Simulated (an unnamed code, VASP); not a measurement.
Si8O16Cl at 4 levels of theory: results, times and hardware

The system is a supercell of composition Si8O16Cl with a charge of −1 per cell. A run at the HSE06 level (25 atoms, 1×1×1 shifted k mesh) finished in 10 s in the unnamed code, on 8 threads of an Arm Neoverse V2, building on an earlier run.

Cell: 25 atoms, edges of 8.726, 8.726 and 7.186 Å, angles of 65.7°, 65.7° and 48.6°, 14.65 Å³ per atom. Single points with forces, computed with the unnamed code. Settings: a 1×1×1 shifted k mesh; no spin polarisation. Hardware for each run: 8 threads of an Arm Neoverse V2.

Method  Basis                         Gap (eV)  Largest force (eV/Å)  Wall time  Notes
LDA     PAW (an earlier set), 420 eV  4.53      0.443                 1.5 s
PBE     PAW (an earlier set), 550 eV  4.78      0.028                 2.1 s
r²SCAN  PAW (an earlier set), 500 eV  5.35      0.352                 2.7 s
HSE06   PAW (an earlier set), 420 eV  6.34      0.421                 10 s       started from an earlier run; also populations and analysis of states

No ratio to PBE is drawn for r²SCAN or HSE06, since the runs differ in settings. The gap is 1.81 eV wider with HSE06 than with LDA.

The cell is the same as above. Single points with forces and stress, run with VASP 6.6.1. Settings: a 1×1×1 shifted k mesh; no spin polarisation; symmetry off.

Method  Basis                    Largest force (eV/Å)  Hardware                                                 Notes
PBE     PAW (Cl, O, Si), 520 eV  0.037                 1 MPI rank, Intel Xeon Platinum 8488C (Sapphire Rapids)
r²SCAN  PAW (Cl, O, Si), 580 eV  0.351                 1 MPI rank, Intel Xeon
HSE06   PAW (Cl, O, Si), 520 eV  0.429                 1 MPI rank, Intel Xeon                                   PRECFOCK = Fast

The HSE06 (unnamed code) run was launched with:
    dft run input.yaml --threads 8 --pin off --max-ram 19783MiB --backend cpu --events-out ev --progress --plain --runs-dir out

Each time is the wall time of a single run on a host shared with other jobs, which makes it rough. The unnamed code was a development build of December 2026, and later builds may differ in speed. Gaps lie between the cell's highest filled and lowest empty level on the k mesh. The 1×1×1 mesh is coarse, and a denser one would cost more. Results belong to these settings; their convergence is not shown here.
